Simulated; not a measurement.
# The cost of calculations on C5H8O3Sn

C5H8O3Sn has 17 atoms, and is taken here with a charge of +1 and with spin multiplicity 2. A run at the CCSD(T)/def2-TZVPP level (410 basis functions) finished in 5.0 min, on one NVIDIA H100 GPU and 4 threads of an AMD EPYC 7R13 (Zen 3). Every run below took under ten minutes.

Neighbour distances include: Sn–O 1.99 to 2.17 Å, C–O 1.27 Å, C–C 1.40 to 1.50 Å, O–H 0.96 Å. Single points, run with an electronic-structure code. Settings: unrestricted; core potential. Hardware for each run: one NVIDIA H100 GPU and 4 threads of an AMD EPYC 7R13 (Zen 3).

| Method | Basis | Energy (hartree) | Correlation energy (hartree) | Wall time | Notes |
| --- | --- | --- | --- | --- | --- |
| PBE-D4 | def2-TZVPP (410 functions) | −634.80409 | – | 28 s |  |
| r²SCAN-D4 | def2-TZVPP (410 functions) | −635.13920 | – | 32 s |  |
| B3LYP-D4 | def2-TZVPP (410 functions) | −635.37544 | – | 24 s |  |
| PBE0-D4 | def2-TZVPP (410 functions) | −634.80976 | – | 20 s |  |
| ωB97M-V | def2-TZVPP (410 functions) | −635.06407 | – | 23 s |  |
| B2PLYP | def2-TZVPP (410 functions) | −634.73581 | – | 27 s | 12 frozen orbitals |
| MP2 | def2-QZVPP (778 functions) | −634.02796 | −2.09545 | 30 s | 12 frozen orbitals |
| CCSD(T) | def2-TZVPP (410 functions) | −633.80034 | −1.88978 | 5.0 min | 12 frozen orbitals |

No ratio to PBE-D4/def2-TZVPP is drawn for the higher levels, because of different settings or searches for a lower state. ⟨S²⟩ of the unrestricted determinant reaches 0.91, against 0.75 for a pure spin state. A busy host probably lengthened the runs of PBE-D4/def2-TZVPP, r²SCAN-D4/def2-TZVPP and B2PLYP/def2-TZVPP.

The CCSD(T)/def2-TZVPP run was launched with `dft run in.yaml --threads 4 --pin off --events-out ev --progress --plain --max-ram 66560MiB --backend cuda --devices 0, --max-vram 37GiB`.

Times are wall-clock times, each measured once on a host shared with other jobs, which makes it rough. Other jobs may have used the GPU too. The times of the program are those of a development build of December 2026. Unless noted, its times include a search for a lower state from other starts. Results belong to these settings; their convergence is not shown here.
